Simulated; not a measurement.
# The cost of calculations on CHGeO

CHGeO (SMILES [CH]1=[Ge][O]1) has 4 atoms, and is taken here as neutral and with spin multiplicity 2. A run at the CCSD(T)/def2-TZVP level (116 basis functions) took 27 s, on 1 thread of an Arm Neoverse V2. Every run below took under a minute.

Neighbour distances: Ge–O 2.24 Å, Ge–C 1.91 Å, C–O 1.25 Å, C–H 1.11 Å. Single points, computed with an electronic-structure code. Settings: unrestricted. Each one ran with 1 thread of an Arm Neoverse V2.
- PBE0 (def2-TZVPD, 140 functions; also forces): 7.2 s; energy −2190.51704 hartree, dipole 1.84 D
- CCSD(T) (def2-TZVP, 116 functions; 11 frozen orbitals): 27 s; energy −2189.28497 hartree, correlation energy −0.62956 hartree

No ratio is drawn from the two times, since the runs differ in settings.

Another geometry was used too. Neighbour distances: Ge–O 1.97 Å, Ge–C 1.85 Å, C–O 1.34 Å, C–H 1.08 Å. Single point, computed with an electronic-structure code. Settings: def2-SVP (65 functions); unrestricted; no search from other starts. r²SCAN-D4 took 2.0 s on 1 thread of an Arm Neoverse V2. Result: energy −2190.43851 hartree.

The CCSD(T)/def2-TZVP run was launched with `dft run input.yaml --threads 1 --pin off --max-ram 2610MiB --events-out events.jsonl --progress --plain --runs-dir runs`.

Each time is the wall time of a single run on a host shared with other jobs, which makes it rough. The program was a development build of December 2026, and later builds may differ in speed. Unless noted, its times include a search for a lower state from other starts. Results belong to these settings; their convergence is not shown here.
